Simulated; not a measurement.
# CH8AlBSi: results and run times by method

CH8AlBSi has 12 atoms, and is taken here with a charge of +1 and with spin multiplicity 2. A run at the RPA@HF/def2-TZVP level (184 basis functions) needed 11 s, on 2 threads of an Arm Neoverse V2. Every run below took under a minute.

Neighbour distances include: Si–C 1.87 Å, Al–C 1.96 Å, Al–B 2.12 Å, Si–H 1.49 Å. Single points, run with an electronic-structure code. Settings: unrestricted. Each one ran with 2 threads of an Arm Neoverse V2.

| Method | Basis | Energy (hartree) | Correlation energy (hartree) | Wall time | Notes |
| --- | --- | --- | --- | --- | --- |
| PBE-D3(BJ)-ATM | def2-TZVPD (232 functions) | −598.93986 | – | 16 s | also forces |
| RPA@HF | def2-TZVP (184 functions) | −598.31737 | −0.58501 | 11 s | 12 frozen orbitals |

No ratio is drawn from the two times, since the runs differ in settings.

The RPA@HF/def2-TZVP run was launched with `dft run in.yaml --threads 2 --pin off --events-out ev --progress --plain --max-ram 4352MiB`.

Each time is the wall time of a single run on a host shared with other jobs, which makes it rough. The program was a development build of December 2026, and later builds may differ in speed. Unless noted, its times include a search for a lower state from other starts. The results hold for the settings shown, and need not be converged.
